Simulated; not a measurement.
# How long does PBE0 take for Cd3Te4?

Cd3Te4 has 7 atoms, and is taken here as neutral and with spin multiplicity 3, which need not be its ground state. A run at the PBE0-D4/def2-TZVP level (320 basis functions) finished in 30 s, on 4 threads of an AMD EPYC 7B13 (Zen 3), building on an earlier run. Every run below took under a minute.

Neighbour distances: Te–Te 2.90 Å, Cd–Te 2.68 to 2.69 Å, Cd–Cd 3.29 to 3.46 Å. Single points, run with an electronic-structure code. Settings: def2-TZVP (320 functions); unrestricted; no search from other starts; core potential; started from an earlier run. Each run used 4 threads of an AMD EPYC 7B13 (Zen 3).
- BLYP-D4: 13 s; energy −1575.34775 hartree
- PBE-D4: 13 s; energy −1575.64548 hartree
- r²SCAN-D4: 30 s; energy −1576.22515 hartree
- HF: 40 s; energy −1568.80305 hartree
- PBE0-D4: 30 s; energy −1575.66799 hartree

No ratio to PBE-D4 is drawn for r²SCAN-D4 or PBE0-D4, because of a start from an earlier run.

The PBE0-D4 run was launched with `dft run in.yaml --threads 4 --pin off --events-out ev --progress --plain --max-ram 6963MiB`.

Each time is the wall time of a single run on a shared host, where other jobs can slow it. The program was a development build of December 2026, and later builds may differ in speed. Results belong to these settings; their convergence is not shown here.
